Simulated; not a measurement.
# The cost of calculations on C4H5FN2Si

C4H5FN2Si (SMILES Fc1cncc([SiH3])n1) has 13 atoms, and is taken here as neutral and with spin multiplicity 1. A run at the CCSD(T)/def2-SVP level (141 basis functions) finished in 17 s, on 2 threads of an Intel Xeon 6975P-C (Granite Rapids). Every run below took under a minute.

Neighbour distances include: Si–C 1.90 Å, C–F 1.33 Å, C–N 1.31 to 1.35 Å, C–C 1.40 Å. Single points, run with an electronic-structure code. Each run used 2 threads of an Intel Xeon 6975P-C (Granite Rapids).

| Method | Basis | Energy (hartree) | Correlation energy (hartree) | Wall time | Notes |
| --- | --- | --- | --- | --- | --- |
| MP2 | def2-TZVPP (329 functions) | −653.16121 | −1.38020 | 11 s | 12 frozen orbitals |
| CCSD(T) | def2-SVP (141 functions) | −652.45451 | −1.19718 | 17 s | 12 frozen orbitals |

No cost ratio is given, since the runs differ in settings.

Another geometry was used too. Neighbour distances include: Si–C 1.90 Å, C–F 1.34 Å, C–N 1.31 to 1.33 Å, C–C 1.39 Å. Single point, run with an electronic-structure code. Settings: def2-SVP (141 functions); no search from other starts. r²SCAN-D4 took 1.8 s on 2 threads of an Intel Xeon 6975P-C (Granite Rapids). Result: energy −653.67003 hartree, HOMO–LUMO gap 3.62 eV.

The CCSD(T)/def2-SVP run was launched with `dft run input.yaml --threads 2 --pin off --max-ram 5220MiB --events-out events.jsonl --progress --plain --runs-dir runs`.

Times are wall-clock times, each measured once on a host shared with other jobs, which makes it rough. The times of the program are those of a development build of December 2026. Unless noted, its times include a search for a lower state from other starts. The results hold for the settings shown, and need not be converged.
